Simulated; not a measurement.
# Timings for CHFNa: PBE, CCSD(T) and more

CHFNa (SMILES F[CH][Na]) has 4 atoms, and is taken here as neutral and with spin multiplicity 2. A run at the CCSD(T)/def2-TZVPP level (108 basis functions) needed 28 s, on 2 threads of an Arm Neoverse V2.

Neighbour distances: Na–C 2.25 Å, C–F 1.39 Å, C–H 1.10 Å. Single points, computed with an electronic-structure code. Settings: def2-TZVPP (108 functions); unrestricted. Each one ran with 2 threads of an Arm Neoverse V2.

| Method | Energy (hartree) | Correlation energy (hartree) | Wall time | Notes |
| --- | --- | --- | --- | --- |
| PBE-D4 | −300.54250 | – | 2.5 s |  |
| r²SCAN-D4 | −300.70759 | – | 4.1 s |  |
| B3LYP-D4 | −300.82116 | – | 2.7 s |  |
| PBE0-D4 | −300.55600 | – | 2.1 s |  |
| ωB97M-V | −300.74275 | – | 7.0 s |  |
| CCSD(T) | −300.31040 | −0.60180 | 28 s | 3 frozen orbitals |

No ratio to PBE-D4 is drawn for the higher levels, because of different settings or searches for a lower state.

The CCSD(T) run was launched with `dft run in.yaml --threads 2 --pin off --events-out ev --progress --plain --max-ram 4352MiB`.

Times are wall-clock times, each measured once on a shared host, where other jobs can slow it. The program was a development build of December 2026, and later builds may differ in speed. Unless noted, its times include a search for a lower state from other starts. The results hold for the settings shown, and need not be converged.
